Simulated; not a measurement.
# C2BeS2: results and run times by method

C2BeS2 (SMILES [Be].[C][C]S[S]) has 5 atoms, and is taken here as neutral and with spin multiplicity 3, which need not be its ground state. A run at the r²SCAN-D4/def2-SVP level (73 basis functions) finished in 19 s, on 2 threads of an Arm Neoverse N1.

Neighbour distances: S–S 1.95 Å, C–S 1.72 Å, C–C 1.21 Å. No bond of normal length joins C2S2 and Be, which come within 61.41 Å. Single points, run with an electronic-structure code. Settings: unrestricted. Hardware for each run: 2 threads of an Arm Neoverse N1.
- r²SCAN-D4 (def2-SVP, 73 functions; no search from other starts): 19 s; energy −886.55000 hartree
- HF (STO-3G, 33 functions): 2.1 s; energy −875.32702 hartree

No ratio is drawn from the two times, since the runs differ in settings. ⟨S²⟩ of the unrestricted determinant reaches 2.73, against 2.00 for a pure spin state.

The r²SCAN-D4/def2-SVP run was launched with `dft run input.yaml --threads 2 --pin off --max-ram 4350MiB --events-out events.jsonl --progress --plain --runs-dir runs`.

Each time is the wall time of a single run on a host shared with other jobs, which makes it rough. The times of the program are those of a development build of December 2026. Unless noted, its times include a search for a lower state from other starts. Results belong to these settings; their convergence is not shown here.
